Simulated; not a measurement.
# How long does B2PLYP take for CH6Cl2InP?

CH6Cl2InP has 11 atoms, and is taken here with a charge of +1 and with spin multiplicity 2. A run at the B2PLYP/def2-TZVPP level (291 basis functions) needed 28 s, on 8 threads of an Arm Neoverse V1.

Neighbour distances include: In–Cl 2.36 Å, In–P 2.75 Å, In–C 2.13 Å, P–H 1.41 Å. Single points, computed with an electronic-structure code. Settings: def2-TZVPP (291 functions); core potential. Hardware for each run: 8 threads of an Arm Neoverse V1.
- r²SCANh-D3(BJ)-ATM (restricted open-shell; also forces): 46 s; energy −1493.36020 hartree
- B2PLYP (20 frozen orbitals; unrestricted): 28 s; energy −1492.76784 hartree

No ratio is drawn from the two times, since the runs differ in settings.

The B2PLYP run was launched with `dft run in.yaml --threads 8 --pin off --events-out ev --progress --plain --max-ram 18278MiB`.

Times are wall-clock times, each measured once on a host shared with other jobs, which makes it rough. The program was a development build of December 2026, and later builds may differ in speed. Unless noted, its times include a search for a lower state from other starts. Results belong to these settings; their convergence is not shown here.
